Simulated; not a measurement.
How long does PBE0 take for C18H54Si8?

C18H54Si8 has 80 atoms, and is taken here with a charge of +1 and with spin multiplicity 2. A run at the PBE0-D4/def2-SVP level (666 basis functions) took 12 s, on one NVIDIA H100 GPU and 2 threads of an AMD EPYC 7R13 (Zen 3).

Neighbour distances: Si–Si 2.36 Å, Si–C 1.89 to 1.91 Å, C–H 1.10 Å. Single points, computed with an electronic-structure code. Settings: def2-SVP (666 functions); unrestricted; no search from other starts; density fitting. Hardware for each run: one NVIDIA H100 GPU and 2 threads of an AMD EPYC 7R13 (Zen 3).

Method   Energy (hartree)  Wall time  Notes
PBE-D4   −3030.96369       8.0 s      started from an earlier run
PBE0-D4  −3031.35889       12 s

No cost ratio is given, since the runs differ in settings.

The PBE0-D4 run was launched with:
    dft run in.yaml --threads 2 --pin off --events-out ev --progress --plain --max-ram 32768MiB --backend cuda --devices 0, --max-vram 18GiB

Times are wall-clock times, each measured once on a shared host, where other jobs can slow it. Other jobs may have used the GPU too. The program was a development build of December 2026, and later builds may differ in speed. The results hold for the settings shown, and need not be converged.
